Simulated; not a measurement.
# What HF and r²SCAN cost for CH2NaOZn

CH2NaOZn has 6 atoms, and is taken here as neutral and with spin multiplicity 2. A run at the r²SCAN-D4/def2-SVP level (84 basis functions) finished in 3.3 s, on 2 threads of an Arm Neoverse V2. Every run below took under ten seconds.

Neighbour distances include: Na–Zn 2.63 Å, Zn–C 2.26 Å, Na–O 1.93 Å, Na–C 3.01 Å. Single points, computed with an electronic-structure code. Settings: unrestricted. Each run used 2 threads of an Arm Neoverse V2.
- r²SCAN-D4 (def2-SVP, 84 functions; no search from other starts): 3.3 s; energy −2055.67526 hartree
- HF (STO-3G, 39 functions): 5.7 s; energy −2029.72679 hartree

No ratio is drawn from the two times, since the runs differ in settings. ⟨S²⟩ of the unrestricted determinant reaches 2.58, against 0.75 for a pure spin state.

The r²SCAN-D4/def2-SVP run was launched with `dft run input.yaml --threads 2 --pin off --max-ram 4350MiB --events-out events.jsonl --progress --plain --runs-dir runs`.

Each time is the wall time of a single run on a shared host, where other jobs can slow it. The times of the program are those of a development build of December 2026. Unless noted, its times include a search for a lower state from other starts. The results hold for the settings shown, and need not be converged.
